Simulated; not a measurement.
# How long does r²SCAN take for CHS2Si?

CHS2Si (SMILES [Si]=C[S+]=S) has 5 atoms, and is taken here with a charge of +1 and with spin multiplicity 3, which need not be its ground state. A run at the r²SCAN-D4/def2-SVP level (73 basis functions) needed 11 s, on 1 thread of an Intel Xeon at 2.5 GHz (Skylake/Cascade Lake). Every run below took under a minute.

Neighbour distances: S–S 1.98 Å, C–S 1.75 Å, Si–C 1.82 Å, C–H 1.09 Å. Single points, computed with an electronic-structure code. Settings: unrestricted. Each one ran with 1 thread of an Intel Xeon at 2.5 GHz (Skylake/Cascade Lake).

| Method | Basis | Energy (hartree) | Wall time | Notes |
| --- | --- | --- | --- | --- |
| r²SCAN-D4 | def2-SVP (73 functions) | −1123.69922 | 11 s | no search from other starts |
| HF | STO-3G (33 functions) | −1109.67860 | 12 s |  |

No cost ratio is given, since the runs differ in settings.

The r²SCAN-D4/def2-SVP run was launched with `dft run input.yaml --threads 1 --pin off --max-ram 2610MiB --events-out events.jsonl --progress --plain --runs-dir runs`.

Each time is the wall time of a single run on a shared host, where other jobs can slow it. The times of the program are those of a development build of December 2026. Unless noted, its times include a search for a lower state from other starts. Results belong to these settings; their convergence is not shown here.
